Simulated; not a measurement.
C2H5AlBBr: results and run times by method

C2H5AlBBr has 10 atoms, and is taken here as neutral and with spin multiplicity 1. A run at the r²SCAN-D4/def2-SVP level (117 basis functions) took 2.8 s, on 2 threads of an Arm Neoverse V1.

Neighbour distances include: Al–Br 2.25 Å, Al–C 2.07 Å, Al–B 2.25 Å, C–C 1.32 Å. Single points, computed with an electronic-structure code. Each run used 2 threads of an Arm Neoverse V1.

Method     Basis                     Energy (hartree)  Wall time  Notes
r²SCAN-D4  def2-SVP (117 functions)  −2920.09027       2.8 s      no search from other starts
HF         STO-3G (47 functions)     −2885.77290       0.29 s

No ratio is drawn from the two times, since the runs differ in settings.

The r²SCAN-D4/def2-SVP run was launched with:
    dft run input.yaml --threads 2 --pin off --max-ram 4350MiB --events-out events.jsonl --progress --plain --runs-dir runs

Times are wall-clock times, each measured once on a host shared with other jobs, which makes it rough. The times of the program are those of a development build of December 2026. Unless noted, its times include a search for a lower state from other starts. Results belong to these settings; their convergence is not shown here.
